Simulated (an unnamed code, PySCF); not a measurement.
# The cost of calculations on Si2H3OF3

Si2H3OF3 (SMILES F[SiH2]O[SiH](F)F) has 9 atoms, and is taken here as neutral and with spin multiplicity 1. A run at the CCSD(T)/def2-TZVPP level (250 basis functions) took 3.8 min in the unnamed code, on 4 threads of an Arm Neoverse V1.

Neighbour distances: Si–F 1.58 to 1.59 Å, Si–O 1.61 to 1.63 Å, Si–H 1.46 to 1.48 Å. Single points, computed with the unnamed code. Each one ran with 4 threads of an Arm Neoverse V1.

| Method | Basis | Energy (hartree) | Correlation energy (hartree) | HOMO–LUMO gap (eV) | Dipole (D) | Wall time | Notes |
| --- | --- | --- | --- | --- | --- | --- | --- |
| LDA | def2-TZVPP (250 functions) | −951.27398 | – | 7.37 | – | 1.3 s |  |
| BLYP-D4 | def2-TZVPP (250 functions) | −956.01746 | – | 7.64 | – | 1.9 s |  |
| B97M-V | def2-TZVPP (250 functions) | −955.76408 | – | 8.23 | – | 9.0 s |  |
| r²SCAN-D4 | def2-TZVPP (250 functions) | −955.83734 | – | 8.44 | 0.86 | 5.0 s | also forces |
| CAM-B3LYP-D4 | def2-TZVPP (250 functions) | −955.98527 | – | 12.37 | – | 3.6 s |  |
| HSE06-D4 | def2-TZVPP (250 functions) | −955.40495 | – | 9.18 | – | 3.5 s |  |
| PBE0-D4 | def2-TZVPP (250 functions) | −955.43367 | – | 9.96 | – | 3.4 s |  |
| B2PLYP | def2-TZVPP (250 functions) | −955.61015 | – | – | – | 6.0 s | 14 frozen orbitals |
| MP2 | def2-QZVPP (458 functions) | −954.68071 | −1.32113 | – | – | 20 s | 14 frozen orbitals |
| RPA@PBE | def2-TZVPP (250 functions) | −955.10641 | −1.86918 | – | – | 5.5 s | 14 frozen orbitals |
| CCSD(T) | def2-TZVPP (250 functions) | −954.58836 | −1.26724 | – | – | 3.8 min | 14 frozen orbitals |

At the same numerical settings on the same kind of machine, B2PLYP/def2-TZVPP took about 4.6 times as long as LDA/def2-TZVPP, RPA@PBE/def2-TZVPP about 4.2 times and CCSD(T)/def2-TZVPP about 170 times. No ratio to LDA/def2-TZVPP is drawn for r²SCAN-D4/def2-TZVPP or MP2/def2-QZVPP, since the runs differ in settings.

Neighbour distances: Si–F 1.58 to 1.59 Å, Si–O 1.61 to 1.63 Å, Si–H 1.46 to 1.48 Å. Single points with forces, run with PySCF 2.14.0. Each run used 1 thread of an Intel Xeon at 2.7 GHz.

| Method | Basis | Energy (hartree) | HOMO–LUMO gap (eV) | Dipole (D) |
| --- | --- | --- | --- | --- |
| PBE | pcseg-1 (107 functions) | −955.04584 | 7.79 | 0.94 |
| r²SCAN | 6-311+G** (166 functions) | −955.74426 | 8.34 | 0.97 |
| B3LYP | 6-311+G** (166 functions) | −955.99828 | 9.24 | 1.01 |

The CCSD(T)/def2-TZVPP run was launched with `dft run in.yaml --threads 4 --pin off --events-out ev --progress --plain --max-ram 10444MiB`.

Each time is the wall time of a single run on a host shared with other jobs, which makes it rough. The unnamed code was a development build of December 2026, and later builds may differ in speed. Unless noted, its times include a search for a lower state from other starts. Results belong to these settings; their convergence is not shown here.
